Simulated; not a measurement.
# How long does PBE0 take for AlHBrF3?

AlHBrF3 has 6 atoms, and is taken here as neutral and with spin multiplicity 1. A geometry optimisation at the PBE0-D4/def2-SVP level (97 basis functions) finished in 40 s, on 4 threads of an Arm Neoverse N1. Every run below took under a minute.

Neighbour distances at the start: Al–Br 2.36 Å, Al–F 1.63 Å, F–H 0.92 Å. No bond of normal length joins AlBrF2 and HF, which come within 2.75 Å. Geometry optimisation, run with an electronic-structure code. Settings: def2-SVP (97 functions). BHLYP-D4 took 7.6 s on 2 threads of an AMD EPYC 9R45 (Zen 5). Result: energy −3116.21957 hartree, dipole 3.57 D.

Neighbour distances at the start: Al–Br 2.36 Å, Al–F 1.64 Å, F–H 0.91 Å. No bond of normal length joins AlBrF2 and HF, which come within 2.81 Å. Geometry optimisation, run with an electronic-structure code. Settings: def2-SVP (97 functions); unrestricted. PBE0-D4 took 40 s on 4 threads of an Arm Neoverse N1. Result: energy −3115.63474 hartree, dipole 3.00 D.

The PBE0-D4 run was launched with `dft run input.yaml --threads 4 --pin off --max-ram 5120MiB --backend cpu --events-out ev --progress --plain --runs-dir out`.

Times are wall-clock times, each measured once on a host shared with other jobs, which makes it rough. The times of the program are those of a development build of December 2026. Unless noted, its times include a search for a lower state from other starts. The results hold for the settings shown, and need not be converged.
